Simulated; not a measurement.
# How long does CCSD(T) take for C7H12O2?

C7H12O2 (SMILES CC(C)(C)C(=O)C=CO) has 21 atoms, and is taken here as neutral and with spin multiplicity 1. A run at the CCSD(T)/def2-SVP level (186 basis functions) needed 7.5 s, on one NVIDIA H100 GPU and 4 threads of an AMD EPYC 7R13 (Zen 3). Every run below took under a minute.

Neighbour distances: C–O 1.24 to 1.31 Å, C–C 1.36 to 1.53 Å, O–H 1.01 Å, C–H 1.08 to 1.09 Å. Single points, computed with an electronic-structure code. Each run used one NVIDIA H100 GPU and 4 threads of an AMD EPYC 7R13 (Zen 3).

| Method | Basis | Energy (hartree) | Correlation energy (hartree) | HOMO–LUMO gap (eV) | Dipole (D) | Wall time | Notes |
| --- | --- | --- | --- | --- | --- | --- | --- |
| LDA | def2-TZVPP (447 functions) | −420.96511 | – | 3.54 | – | 4.9 s |  |
| BLYP-D4 | def2-TZVPP (447 functions) | −424.46061 | – | 3.64 | – | 4.4 s |  |
| B97M-V | def2-TZVPP (447 functions) | −424.55682 | – | 4.21 | – | 6.5 s |  |
| r²SCAN-D4 | def2-TZVPP (447 functions) | −424.35579 | – | 4.02 | 2.66 | 9.0 s | also forces |
| HSE06-D4 | def2-TZVPP (447 functions) | −424.08404 | – | 5.03 | – | 8.0 s |  |
| PBE0-D4 | def2-TZVPP (447 functions) | −424.10851 | – | 5.81 | – | 3.7 s |  |
| r²SCAN0-D4 | def2-TZVPP (447 functions) | −424.30411 | – | 6.05 | – | 9.5 s |  |
| B2PLYP | def2-TZVPP (447 functions) | −424.23429 | – | – | – | 7.5 s | 9 frozen orbitals |
| MP2 | def2-TZVPP (447 functions) | −423.59858 | −1.65266 | – | – | 13 s | 9 frozen orbitals |
| RPA@PBE | def2-TZVPP (447 functions) | −424.50131 | −2.65525 | – | – | 8.5 s | 9 frozen orbitals |
| CCSD(T) | def2-SVP (186 functions) | −422.93250 | −1.46556 | – | – | 7.5 s | 9 frozen orbitals |

No ratio to LDA/def2-TZVPP is drawn for the higher levels, because of different settings or a GPU on a shared host.

The CCSD(T)/def2-SVP run was launched with `dft run in.yaml --threads 4 --pin off --events-out ev --progress --plain --max-ram 66560MiB --backend cuda --devices 0, --max-vram 37GiB`.

Times are wall-clock times, each measured once on a shared host, where other jobs can slow it. Other jobs may have used the GPU too. The program was a development build of December 2026, and later builds may differ in speed. Unless noted, its times include a search for a lower state from other starts. The results hold for the settings shown, and need not be converged.
